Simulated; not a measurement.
The cost of calculations on C2H5FO2

C2H5FO2 has 10 atoms, and is taken here as neutral and with spin multiplicity 1. A run at the CCSD(T)/def2-TZVPP level (225 basis functions) needed 90 s, on 4 threads of a virtual AMD Turin. Every run below took under five minutes.

Neighbour distances: C–O 1.29 to 1.31 Å, C–C 1.40 Å, O–H 0.97 to 1.05 Å, C–H 1.08 to 1.09 Å. No bond of normal length joins H, C2H4O2 and F, which come within 1.18 Å. The geometry comes from a search for a transition state. Single points, computed with an electronic-structure code. Hardware for each run: 4 threads of a virtual AMD Turin.

Method     Basis                       Energy (hartree)  Correlation energy (hartree)  HOMO–LUMO gap (eV)  Wall time  Notes
LDA        def2-TZVPP (225 functions)  −327.21511        –                             –                   1.4 s
PBE-D4     def2-TZVPP (225 functions)  −329.29205        –                             –                   1.6 s
B97M-V     def2-TZVPP (225 functions)  −329.54582        –                             –                   4.2 s
r²SCAN-D4  def2-TZVPP (225 functions)  −329.47706        –                             –                   2.5 s
HF         STO-3G (30 functions)       −323.28216        –                             –                   0.21 s
B3LYP-D4   def2-TZVPP (225 functions)  −329.64460        –                             –                   1.9 s
PBE0-D4    def2-TZVPP (225 functions)  −329.28812        –                             6.83                2.1 s
ωB97M-V    def2-TZVPP (225 functions)  −329.52039        –                             –                   4.1 s
B2PLYP     def2-TZVPP (225 functions)  −329.40761        –                             –                   3.3 s      5 frozen orbitals
MP2        def2-QZVPP (435 functions)  −329.09447        −1.18128                      –                   16 s       5 frozen orbitals
RPA@PBE    def2-TZVPP (225 functions)  −329.51715        −1.68512                      –                   4.0 s      5 frozen orbitals
CCSD(T)    def2-TZVPP (225 functions)  −329.04967        −1.15112                      –                   90 s       5 frozen orbitals

With matching settings and hardware, B2PLYP/def2-TZVPP took about 2.0 times as long as PBE-D4/def2-TZVPP, RPA@PBE/def2-TZVPP about 2.5 times and CCSD(T)/def2-TZVPP about 56 times. No ratio to PBE-D4/def2-TZVPP is drawn for MP2/def2-QZVPP, since the runs differ in settings.

The CCSD(T)/def2-TZVPP run was launched with:
    dft run in.yaml --threads 4 --pin off --events-out ev --progress --plain --max-ram 9574MiB

Times are wall-clock times, each measured once on a shared host, where other jobs can slow it. The times of the program are those of a development build of December 2026. Unless noted, its times include a search for a lower state from other starts. The results hold for the settings shown, and need not be converged.
